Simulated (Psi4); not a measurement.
# C2H6N at 5 levels of theory: results, times and hardware

C2H6N has 9 atoms, and is taken here with a charge of +1 and with spin multiplicity 1. A run at the HSE06/def2-SVPD level (108 basis functions) needed 94 s in Psi4, on 1 thread of an Intel Xeon Platinum 8259CL (Cascade Lake). Every run below took under five minutes.

Neighbour distances: C–N 1.45 Å, C–C 1.47 Å, N–H 1.01 Å, C–H 1.07 to 1.11 Å. Single points, computed with Psi4 1.11.
- PBE (def2-SVPD, 108 functions): 31 s on 1 thread of an AMD EPYC 7R43 (Zen 3); energy −133.93449 hartree, HOMO–LUMO gap 0.83 eV
- r²SCAN (def2-SVPD, 108 functions; also forces): 50 s on 1 thread of an Intel Xeon 6975P-C (Granite Rapids); energy −134.02210 hartree, HOMO–LUMO gap 0.99 eV
- HF (3-21G, 39 functions): 2.8 s on 1 thread of an Intel Xeon Platinum 8259CL (Cascade Lake); energy −132.57756 hartree, HOMO–LUMO gap 9.55 eV
- B3LYP (6-31G*, 57 functions; Cartesian functions; also forces): 26 s on 1 thread of an Intel Xeon Platinum 8259CL (Cascade Lake); energy −134.19841 hartree, HOMO–LUMO gap 2.11 eV
- HSE06 (def2-SVPD, 108 functions): 94 s on 1 thread of an Intel Xeon Platinum 8259CL (Cascade Lake); energy −133.95535 hartree, HOMO–LUMO gap 1.85 eV

No ratio to PBE/def2-SVPD is drawn for r²SCAN/def2-SVPD, B3LYP/6-31G* or HSE06/def2-SVPD, since the runs differ in hardware and settings.

The HSE06/def2-SVPD run was launched with `psi4 input.in input.out -n 1`.

Times are wall-clock times, each measured once on a host shared with other jobs, which makes it rough. Results belong to these settings; their convergence is not shown here.
